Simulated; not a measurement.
# FeCl3: results and run times by method

FeCl3 has 4 atoms, and is taken here with a charge of +1 and with spin multiplicity 3, which need not be its ground state. A run at the PBE0-D4/def2-TZVP level (156 basis functions) took 14 s, on 4 threads of an Intel Xeon Platinum 8559C (Emerald Rapids). Every run below took under a minute.

Neighbour distances: Fe–Cl 2.10 to 2.11 Å. Single points, computed with an electronic-structure code. Settings: def2-TZVP (156 functions); unrestricted; no search from other starts. Each run used 4 threads of an Intel Xeon Platinum 8559C (Emerald Rapids).
- PBE-D4 (started from an earlier run): 4.7 s; energy −2643.33413 hartree
- r²SCAN-D4 (started from an earlier run): 11 s; energy −2643.99650 hartree
- PBE0-D4: 14 s; energy −2643.38539 hartree

No ratio to PBE-D4 is drawn for r²SCAN-D4 or PBE0-D4, because of different settings or a start from an earlier run. ⟨S²⟩ of the unrestricted determinant reaches 2.76, against 2.00 for a pure spin state.

The PBE0-D4 run was launched with `dft run in.yaml --threads 4 --pin off --events-out ev --progress --plain --max-ram 3916MiB`.

Times are wall-clock times, each measured once on a host shared with other jobs, which makes it rough. The times of the program are those of a development build of December 2026. The results hold for the settings shown, and need not be converged.
